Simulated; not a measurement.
# Na3Cl3: results and run times by method

Na3Cl3 has 6 atoms, and is taken here with a charge of +1 and with spin multiplicity 2. A run at the PBE0-D4/def2-SVP level (99 basis functions) took 2.5 min, on 1 thread of an Arm Neoverse V2. Every run below took under five minutes.

Neighbour distances: Na–Cl 2.49 Å, Na–Na 3.97 Å. Single point with forces, run with an electronic-structure code. Settings: def2-SVP (99 functions); unrestricted. PBE0-D4 took 2.5 min on 1 thread of an Arm Neoverse V2. Result: energy −1866.12586 hartree.

Another geometry was used too. Neighbour distances: Na–Cl 2.50 Å, Na–Na 3.99 Å. Single point with forces, computed with an electronic-structure code. Settings: def2-SVP (99 functions); unrestricted. r²SCAN-D4 took 1.8 min on 1 thread of an Intel Xeon 6975P-C (Granite Rapids). Result: energy −1866.72950 hartree.

The PBE0-D4 run was launched with `dft run input.yaml --threads 1 --pin off --max-ram 2560MiB --backend cpu --events-out ev --progress --plain --runs-dir out`.

Each time is the wall time of a single run on a host shared with other jobs, which makes it rough. The program was a development build of December 2026, and later builds may differ in speed. Unless noted, its times include a search for a lower state from other starts. The results hold for the settings shown, and need not be converged.
